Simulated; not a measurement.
# C6H6OSi at 3 levels of theory: results, times and hardware

C6H6OSi (SMILES C#Cc1cc([SiH3])co1) has 14 atoms, and is taken here as neutral and with spin multiplicity 1. A run at the CCSD(T)/def2-SVP level (146 basis functions) finished in 2.5 min, on 2 threads of an AMD EPYC (Zen 3).

Neighbour distances include: Si–C 1.87 Å, C–O 1.35 to 1.37 Å, C–C 1.21 to 1.44 Å, Si–H 1.49 Å. Single points, run with an electronic-structure code. Hardware for each run: 2 threads of an AMD EPYC (Zen 3).
- MP2 (def2-TZVPP, 343 functions; 12 frozen orbitals): 58 s; energy −595.80654 hartree, correlation energy −1.28174 hartree
- CCSD(T) (def2-SVP, 146 functions; 12 frozen orbitals): 2.5 min; energy −595.22064 hartree, correlation energy −1.14261 hartree

No cost ratio is given, since the runs differ in settings.

Another geometry was used too. Neighbour distances include: Si–C 1.87 Å, C–O 1.34 to 1.36 Å, C–C 1.20 to 1.42 Å, Si–H 1.46 to 1.47 Å. Single point, computed with an electronic-structure code. Settings: def2-SVP (146 functions); no search from other starts. r²SCAN-D4 took 9.3 s on 2 threads of an AMD EPYC (Zen 3). Result: energy −596.34743 hartree, HOMO–LUMO gap 4.19 eV.

The CCSD(T)/def2-SVP run was launched with `dft run input.yaml --threads 2 --pin off --max-ram 5220MiB --events-out events.jsonl --progress --plain --runs-dir runs`.

Times are wall-clock times, each measured once on a host shared with other jobs, which makes it rough. The times of the program are those of a development build of December 2026. Unless noted, its times include a search for a lower state from other starts. The results hold for the settings shown, and need not be converged.
